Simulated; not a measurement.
The cost of calculations on CH4GaInSi

CH4GaInSi has 8 atoms, and is taken here as neutral and with spin multiplicity 1. A run at the r²SCAN-D4/def2-SVP level (110 basis functions) finished in 1.7 s, on 2 threads of an Intel Xeon Platinum 8375C (Ice Lake). Every run below took under ten seconds.

Neighbour distances: In–Si 2.80 Å, Ga–Si 2.62 Å, Si–C 1.98 Å, C–H 1.09 Å. No bond of normal length joins CH3GaInSi and H, which come within 2.42 Å. Single points, run with an electronic-structure code. Hardware for each run: 2 threads of an Intel Xeon Platinum 8375C (Ice Lake).

Method     Basis                     Energy (hartree)  HOMO–LUMO gap (eV)  Wall time  Notes
r²SCAN-D4  def2-SVP (110 functions)  −2444.55941       0.90                1.7 s      no search from other starts; core potential
HF         STO-3G (63 functions)     −7908.84306       –                   5.4 s

No cost ratio is given, since the runs differ in settings.

The r²SCAN-D4/def2-SVP run was launched with:
    dft run input.yaml --threads 2 --pin off --max-ram 4350MiB --events-out events.jsonl --progress --plain --runs-dir runs

Each time is the wall time of a single run on a host shared with other jobs, which makes it rough. The times of the program are those of a development build of December 2026. Unless noted, its times include a search for a lower state from other starts. Results belong to these settings; their convergence is not shown here.
